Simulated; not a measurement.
# Timings for C2H9NSSi2: r²SCAN, CCSD(T) and more

C2H9NSSi2 (SMILES C=C[SiH2]N[SiH2]S) has 15 atoms, and is taken here as neutral and with spin multiplicity 1. A run at the CCSD(T)/def2-SVP level (141 basis functions) finished in 11 s, on 2 threads of an Intel Xeon 6975P-C (Granite Rapids). Every run below took under a minute.

Neighbour distances include: Si–S 2.16 Å, Si–N 1.74 to 1.75 Å, Si–C 1.87 Å, C–C 1.34 Å. Single points, computed with an electronic-structure code. Hardware for each run: 2 threads of an Intel Xeon 6975P-C (Granite Rapids).
- MP2 (def2-TZVPP, 345 functions; 18 frozen orbitals): 9.6 s; energy −1111.94251 hartree, correlation energy −0.95846 hartree
- CCSD(T) (def2-SVP, 141 functions; 18 frozen orbitals): 11 s; energy −1111.34662 hartree, correlation energy −0.86593 hartree

No ratio is drawn from the two times, since the runs differ in settings.

Another geometry was used too. Neighbour distances include: Si–S 2.15 Å, Si–N 1.72 to 1.74 Å, Si–C 1.88 Å, C–C 1.32 Å. Single point, computed with an electronic-structure code. Settings: def2-SVP (141 functions); no search from other starts. r²SCAN-D4 took 1.6 s on 2 threads of an Intel Xeon 6975P-C (Granite Rapids). Result: energy −1113.03796 hartree, HOMO–LUMO gap 5.12 eV.

The CCSD(T)/def2-SVP run was launched with `dft run input.yaml --threads 2 --pin off --max-ram 5220MiB --events-out events.jsonl --progress --plain --runs-dir runs`.

Times are wall-clock times, each measured once on a shared host, where other jobs can slow it. The program was a development build of December 2026, and later builds may differ in speed. Unless noted, its times include a search for a lower state from other starts. The results hold for the settings shown, and need not be converged.
